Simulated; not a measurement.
# Timings for MgGeH2: PBE, CCSDT(Q) and more

MgGeH2 has 4 atoms, and is taken here with a charge of +1 and with spin multiplicity 2. A run at the CCSDT(Q)/cc-pVTZ level (105 basis functions) finished in 15 s, on one NVIDIA H100 GPU and 2 threads of an AMD EPYC 7R13 (Zen 3). Every run below took under a minute.

Neighbour distances: Mg–Ge 2.53 Å, Ge–H 1.56 Å, Mg–H 1.70 Å. Single points, computed with an electronic-structure code. Settings: cc-pVTZ (105 functions); unrestricted.

| Method | Energy (hartree) | Correlation energy (hartree) | Wall time | Hardware | Notes |
| --- | --- | --- | --- | --- | --- |
| BLYP | −2278.05217 | – | 10 s | 1 × NVIDIA H100 + 2 threads, AMD EPYC 7R13 (Zen 3) |  |
| PBE | −2277.53864 | – | 10 s | 1 × NVIDIA H100 + 2 threads, AMD EPYC 7R13 (Zen 3) |  |
| r²SCAN | −2277.94082 | – | 9.5 s | 1 × NVIDIA H100 + 2 threads, AMD EPYC 7R13 (Zen 3) |  |
| HF | −2275.88691 | – | 7.5 s | 1 thread, AMD EPYC 7R13 (Zen 3) |  |
| B3LYP | −2278.05618 | – | 3.1 s | 1 × NVIDIA H100 + 2 threads, AMD EPYC 7R13 (Zen 3) |  |
| PBE0 | −2277.61206 | – | 3.4 s | 1 × NVIDIA H100 + 2 threads, AMD EPYC 7R13 (Zen 3) |  |
| ωB97M-V | −2277.85050 | – | 7.0 s | 1 × NVIDIA H100 + 2 threads, AMD EPYC 7R13 (Zen 3) |  |
| B2PLYP | −2277.45629 | – | 4.2 s | 1 × NVIDIA H100 + 2 threads, AMD EPYC 7R13 (Zen 3) | 19 frozen orbitals |
| RPA@PBE | −2276.10964 | −0.25856 | 5.5 s | 1 × NVIDIA H100 + 2 threads, AMD EPYC 7R13 (Zen 3) | 19 frozen orbitals |
| CCSD(T) | −2276.02298 | −0.13603 | 9.5 s | 1 × NVIDIA H100 + 2 threads, AMD EPYC 7R13 (Zen 3) | 19 frozen orbitals |
| CCSDT(Q) | −2276.02381 | −0.13686 | 15 s | 1 × NVIDIA H100 + 2 threads, AMD EPYC 7R13 (Zen 3) | 19 frozen orbitals |

No ratio to PBE is drawn for the higher levels, because of searches for a lower state. CCSDT(Q) lies 0.83 millihartree below CCSD(T).

The CCSDT(Q) run was launched with `dft run in.yaml --threads 2 --pin off --events-out ev --progress --plain --max-ram 16896MiB --backend cuda --devices 0, --max-vram 18GiB`.

Times are wall-clock times, each measured once on a host shared with other jobs, which makes it rough. Other jobs may have used the GPU too. The program was a development build of December 2026, and later builds may differ in speed. Unless noted, its times include a search for a lower state from other starts. The results hold for the settings shown, and need not be converged.
